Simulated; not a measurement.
# What PBE and HSE06 cost for Mg15ZrO16

The system is a supercell of composition Mg15ZrO16 with a charge of +1 per cell. A run at the HSE06 level (32 atoms, 1×1×1 shifted k mesh) finished in 50 s, on 8 threads of an Arm Neoverse V2, building on an earlier run. Every run below took under a minute.

Cell: 32 atoms, edges of 7.369 Å, angles of 109.5°, 9.63 Å³ per atom. Single points with forces, computed with an electronic-structure code. Settings: a 1×1×1 shifted k mesh; spin-polarised; total moment held. Hardware for each run: 8 threads of an Arm Neoverse V2.
- PBE (plane waves to 550 eV with PAW (an earlier set)): 6.4 s; gap 0.42 eV, largest force 0.012 eV/Å, net moment 1.00 μB
- r²SCAN (plane waves to 500 eV with PAW (an earlier set)): 9.1 s; gap 0.87 eV, largest force 0.046 eV/Å, net moment 1.00 μB
- HSE06 (plane waves to 420 eV with PAW (an earlier set); started from an earlier run; also populations, field gradients and analysis of states): 50 s; gap 1.95 eV, largest force 0.089 eV/Å, net moment 1.00 μB

No ratio to PBE is drawn for r²SCAN or HSE06, since the runs differ in settings.

The HSE06 run was launched with `dft run input.yaml --threads 8 --pin off --max-ram 19783MiB --backend cpu --events-out ev --progress --plain --runs-dir out`.

Times are wall-clock times, each measured once on a shared host, where other jobs can slow it. The program was a development build of December 2026, and later builds may differ in speed. With spin, its times can include a search for a lower state. Gaps lie between the cell's highest filled and lowest empty level on the k mesh. The 1×1×1 mesh is coarse, and a denser one would cost more. Results belong to these settings; their convergence is not shown here.
